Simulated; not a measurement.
# The cost of calculations on TiSn3O8

The system is a crystal of composition TiSn3O8. A run at the HSE06 level (12 atoms, 4×2×4 k mesh) took 70 s, on one NVIDIA H100 GPU and 2 threads of an AMD EPYC 7R13 (Zen 3). Every run below took under five minutes.

Cell: 12 atoms, space group Pmm2, edges of 3.371, 7.289 and 5.400 Å, angles of 90°, 11.06 Å³ per atom. Single points with forces, stress and bands on a path, run with an electronic-structure code. Settings: no spin polarisation. Hardware for each run: one NVIDIA H100 GPU and 2 threads of an AMD EPYC 7R13 (Zen 3).

| Method | Basis | k mesh | Gap (eV) | Pressure (GPa) | Largest force (eV/Å) | Wall time | Notes |
| --- | --- | --- | --- | --- | --- | --- | --- |
| PBE | PAW, 420 eV | 8×4×6 | 1.94 | 7.6 | 0.364 | 7.0 s |  |
| r²SCAN | PAW, 500 eV | 8×4×6 | 2.52 | 0.0 | 0.003 | 8.0 s |  |
| HSE06 | PAW, 420 eV | 4×2×4 | 3.50 | −2.2 | 0.247 | 70 s |  |
| PBE0 | PAW, 420 eV | 4×2×4 | 4.22 | −2.4 | 0.249 | 2.2 min | also fields on a grid |

No ratio to PBE is drawn for r²SCAN, HSE06 or PBE0, since the runs differ in settings.

Starting cell: 12 atoms, space group Pmm2, edges of 3.336, 7.537 and 5.588 Å, angles of 90°, 11.71 Å³ per atom. Relaxations of cell and atoms, computed with an electronic-structure code. Settings: an 8×4×4 k mesh; no spin polarisation. Hardware for each run: one NVIDIA H100 GPU and 2 threads of an AMD EPYC 7R13 (Zen 3).

| Method | Basis | Relaxed volume (Å³/atom) | Gap (eV) | Wall time |
| --- | --- | --- | --- | --- |
| PBEsol | PAW, 420 eV | 10.98 | 1.79 | 38 s |
| r²SCAN | PAW, 500 eV | 11.06 | 2.52 | 27 s |

No ratio is drawn from the two times, since the runs differ in settings.

Times are wall-clock times, each measured once on a host shared with other jobs, which makes it rough. Other jobs may have used the GPU too. The times of the program are those of a development build of December 2026. Gaps are read on the k mesh, which can miss the band edges. The results hold for the settings shown, and need not be converged.
